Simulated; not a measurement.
# BaCdCl4: results and run times by method

The system is a crystal of composition BaCdCl4. A run at the HSE06 level (6 atoms, 4×4×4 k mesh) finished in 19 min, on 1 thread of an Arm Neoverse V2.

Cell: 6 atoms, space group I-42m, edges of 6.341 Å, angles of 113.6°, 113.6° and 101.5°, 32.24 Å³ per atom. Single points, run with an electronic-structure code. Settings: no spin polarisation. Each one ran with 1 thread of an Arm Neoverse V2.

| Method | Basis | k mesh | Gap (eV) | Pressure (GPa) | Largest force (eV/Å) | Wall time | Notes |
| --- | --- | --- | --- | --- | --- | --- | --- |
| PBE | PAW, 420 eV | 6×6×6 | 3.71 | – | – | 26 s | started from an earlier run; also analysis of states |
| r²SCAN | PAW, 500 eV | 6×6×6 | 4.30 | −0.8 | 0.072 | 28 s | also forces and stress |
| HSE06 | PAW, 420 eV | 4×4×4 | 5.13 | −0.6 | 0.118 | 19 min | also forces, stress, bands on a path, DOS, populations and fields on a grid |

No ratio to PBE is drawn for r²SCAN or HSE06, since the runs differ in settings.

The HSE06 run was launched with `dft run input.yaml --threads 1 --pin off --max-ram 2560MiB --backend cpu --events-out ev --progress --plain --runs-dir out`.

Times are wall-clock times, each measured once on a host shared with other jobs, which makes it rough. The times of the program are those of a development build of December 2026. Gaps are read on the k mesh, which can miss the band edges. The results hold for the settings shown, and need not be converged.
